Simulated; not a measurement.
# CBBrZn at 2 levels of theory: results, times and hardware

CBBrZn has 4 atoms, and is taken here as neutral and with spin multiplicity 1. A run at the r²SCAN-D4/def2-SVP level (91 basis functions) took 1.8 s, on 2 threads of an Arm Neoverse V1. Every run below took under ten seconds.

Neighbour distances: B–Br 1.84 Å, Zn–C 1.85 Å, B–C 1.34 Å. Single points, computed with an electronic-structure code. Each run used 2 threads of an Arm Neoverse V1.

| Method | Basis | Energy (hartree) | Wall time | Notes |
| --- | --- | --- | --- | --- |
| r²SCAN-D4 | def2-SVP (91 functions) | −4415.69466 | 1.8 s | no search from other starts |
| HF | STO-3G (46 functions) | −4363.67818 | 2.1 s |  |

No cost ratio is given, since the runs differ in settings.

The r²SCAN-D4/def2-SVP run was launched with `dft run input.yaml --threads 2 --pin off --max-ram 4350MiB --events-out events.jsonl --progress --plain --runs-dir runs`.

Times are wall-clock times, each measured once on a shared host, where other jobs can slow it. The times of the program are those of a development build of December 2026. Unless noted, its times include a search for a lower state from other starts. The results hold for the settings shown, and need not be converged.
